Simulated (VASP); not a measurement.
# Timings for TaWTeSe3: PBEsol and HSE06

The system is an interface cell of composition TaWTeSe3. A run at the HSE06 level (6 atoms, 6×6×1 k mesh) needed 77 min in VASP, with 1 MPI rank on an Intel Xeon Platinum 8559C (Emerald Rapids).

Cell: 6 atoms, edges of 3.382, 3.382 and 25.020 Å, angles of 90°, 90° and 120°. Single points with forces and stress, run with VASP 6.6.1. Settings: plane waves to 400 eV with PAW (Se, Ta_pv, Te, W_sv); no spin polarisation.
- PBEsol (12×12×1 mesh): 3.8 min with 1 MPI rank on an AMD EPYC (Zen 5); no gap, largest force 0.113 eV/Å
- HSE06 (6×6×1 mesh): 77 min with 1 MPI rank on an Intel Xeon Platinum 8559C (Emerald Rapids); no gap, largest force 0.249 eV/Å

No cost ratio is given, since the runs differ in hardware and settings. The time of HSE06 includes a first step with PBE, which took 54 s.

Each step of the HSE06 run was launched with `mpirun -np 1 vasp_std > vasp.out`.

Each time is the wall time of a single run on a shared host, where other jobs can slow it. Results belong to these settings; their convergence is not shown here.
